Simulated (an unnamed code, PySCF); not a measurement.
Timings for C4H11O: r²SCAN and more

C4H11O (SMILES CC[O+](C)C) has 16 atoms, and is taken here with a charge of +1 and with spin multiplicity 1. An NMR calculation at the PBE0/pcSseg-1 level (140 basis functions) finished in PySCF.

Neighbour distances: C–O 1.44 to 1.47 Å, C–C 1.52 Å, C–H 1.09 Å. Single points, run with the unnamed code. Hardware for each run: 2 threads of an Intel Xeon 6975P-C (Granite Rapids).

Method     Basis                     Energy (hartree)  Wall time  Notes
r²SCAN-D4  def2-SVP (125 functions)  −233.64909        1.2 s      no search from other starts
HF         STO-3G (36 functions)     −229.70000        0.16 s

No ratio is drawn from the two times, since the runs differ in settings.

Neighbour distances: C–O 1.44 to 1.47 Å, C–C 1.52 Å, C–H 1.09 Å. NMR calculation, computed with PySCF 2.14.0 (with in-house routines). Settings: pcSseg-1 (140 functions); density fitting; PBE0 on 1 thread of an Intel Xeon Platinum 8581C (Emerald Rapids). Result: mean C shielding 122.7 ppm, mean H shielding 27.93 ppm, HOMO–LUMO gap 10.87 eV.

The r²SCAN-D4/def2-SVP run was launched with:
    dft run input.yaml --threads 2 --pin off --max-ram 4350MiB --events-out events.jsonl --progress --plain --runs-dir runs

Each time is the wall time of a single run on a host shared with other jobs, which makes it rough. The times of the unnamed code are those of a development build of December 2026. Unless noted, its times include a search for a lower state from other starts. The results hold for the settings shown, and need not be converged.
